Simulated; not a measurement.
C2H2OS: results and run times by method

C2H2OS (SMILES OC#CS) has 6 atoms, and is taken here as neutral and with spin multiplicity 1. A run at the CCSD(T)/def2-TZVPP level (163 basis functions) took 27 s, on 2 threads of an Arm Neoverse V1. Every run below took under five minutes.

Neighbour distances include: C–S 1.68 Å, C–O 1.30 Å, C–C 1.20 Å, S–H 1.35 Å. Single points, run with an electronic-structure code. Settings: def2-TZVPP (163 functions). Each one ran with 2 threads of an Arm Neoverse V1.

Method     Energy (hartree)  Correlation energy (hartree)  HOMO–LUMO gap (eV)  Wall time  Notes
PBE-D4     −550.47609        –                             –                   1.4 s
r²SCAN-D4  −550.70418        –                             –                   2.8 s
B3LYP-D4   −550.84028        –                             –                   1.9 s
PBE0-D4    −550.50542        –                             6.81                2.0 s
ωB97M-V    −550.74372        –                             –                   6.0 s
CCSD(T)    −550.04156        −0.76455                      –                   27 s       8 frozen orbitals

With matching settings and hardware, r²SCAN-D4 took about 2.0 times as long as PBE-D4, ωB97M-V about 4.3 times and CCSD(T) about 19 times.

Neighbour distances at the start include: C–S 1.69 Å, C–O 1.31 Å, C–C 1.23 Å, S–H 1.37 Å. Geometry optimisations, computed with an electronic-structure code. Each run used 1 thread of an Arm Neoverse V1.

Method   Basis                    Energy (hartree)  Correlation energy (hartree)  Dipole (D)  Wall time
PBE0-D4  def2-SVP (70 functions)  −550.18915        –                             2.17        19 s
MP2      def2-TZVP                −549.97480        −0.70159                      –           93 s

No ratio is drawn from the two times, since the runs differ in settings.

The CCSD(T)/def2-TZVPP run was launched with:
    dft run in.yaml --threads 2 --pin off --events-out ev --progress --plain --max-ram 4352MiB

Times are wall-clock times, each measured once on a host shared with other jobs, which makes it rough. The times of the program are those of a development build of December 2026. Unless noted, its times include a search for a lower state from other starts. Results belong to these settings; their convergence is not shown here.
